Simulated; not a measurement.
# What PBE and r²SCAN cost for CaNbO3

The system is a crystal of composition CaNbO3. A run at the r²SCAN level (10 atoms, 10×10×4 k mesh) needed 34 s, on 1 thread of an Intel Xeon Gold 6455B (Sapphire Rapids). Every run below took under five minutes.

Starting cell: 10 atoms, space group Cmcm, edges of 5.399, 5.399 and 7.570 Å, angles of 90°, 90° and 147.1°, 11.99 Å³ per atom. Relaxation of cell and atoms, computed with an electronic-structure code. Settings: plane waves to 420 eV with PAW; a 10×10×4 k mesh; no spin polarisation. PBE took 2.2 min on 1 thread of an Intel Xeon Gold 6455B (Sapphire Rapids). Result: relaxed volume 11.95 Å³/atom, no gap.

Another cell: 10 atoms, space group Cmcm, edges of 5.423, 5.423 and 7.554 Å, angles of 90°, 90° and 147.4°, 11.95 Å³ per atom. Single point with forces and stress, computed with an electronic-structure code. Settings: plane waves to 500 eV with PAW; a 10×10×4 k mesh; no spin polarisation. r²SCAN took 34 s on 1 thread of an Intel Xeon Gold 6455B (Sapphire Rapids). Result: no gap, pressure −3.7 GPa, largest force 0.085 eV/Å.

The r²SCAN run was launched with `dft run input.yaml --threads 1 --pin off --max-ram 2560MiB --backend cpu --events-out ev --progress --plain --runs-dir out`.

Each time is the wall time of a single run on a shared host, where other jobs can slow it. The program was a development build of December 2026, and later builds may differ in speed. The results hold for the settings shown, and need not be converged.
